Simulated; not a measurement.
Si2H5SOF at 8 levels of theory: results, times and hardware

Si2H5SOF (SMILES O[SiH](F)[SiH2]S) has 10 atoms, and is taken here as neutral and with spin multiplicity 1. A run at the CCSD(T)/def2-TZVPP level (258 basis functions) took 2.9 min, on 4 threads of an Arm Neoverse V1. Every run below took under five minutes.

Neighbour distances include: Si–S 2.16 Å, Si–Si 2.34 Å, Si–F 1.60 Å, Si–O 1.63 Å. Single points, run with an electronic-structure code. Each one ran with 4 threads of an Arm Neoverse V1.

Method     Basis                       Energy (hartree)  Correlation energy (hartree)  HOMO–LUMO gap (eV)  Dipole (D)  Wall time  Notes
PBE-D4     def2-TZVPP (258 functions)  −1154.86701       –                             4.74                0.91        2.8 s      also forces
r²SCAN-D4  def2-TZVPP (258 functions)  −1155.35589       –                             5.28                0.93        6.0 s      also forces
B3LYP-D4   def2-TZVPP (258 functions)  −1155.58653       –                             6.34                1.04        6.0 s      also forces
PBE0-D4    def2-TZVPP (258 functions)  −1154.95755       –                             6.74                –           4.0 s
ωB97X-V    def2-TZVPP (258 functions)  −1155.29872       –                             11.05               –           9.5 s
B2PLYP     def2-TZVPP (258 functions)  −1155.04027       –                             –                   –           6.0 s      17 frozen orbitals
MP2        def2-QZVPP (474 functions)  −1153.90305       −0.98931                      –                   –           23 s       17 frozen orbitals
CCSD(T)    def2-TZVPP (258 functions)  −1153.86793       −0.99231                      –                   –           2.9 min    17 frozen orbitals

On like hardware and at like settings, r²SCAN-D4/def2-TZVPP took about 2.2 times as long as PBE-D4/def2-TZVPP, and B3LYP-D4/def2-TZVPP about 2.2 times. No ratio to PBE-D4/def2-TZVPP is drawn for the other higher levels, since the runs differ in settings.

The CCSD(T)/def2-TZVPP run was launched with:
    dft run in.yaml --threads 4 --pin off --events-out ev --progress --plain --max-ram 10444MiB

Times are wall-clock times, each measured once on a shared host, where other jobs can slow it. The program was a development build of December 2026, and later builds may differ in speed. Unless noted, its times include a search for a lower state from other starts. The results hold for the settings shown, and need not be converged.
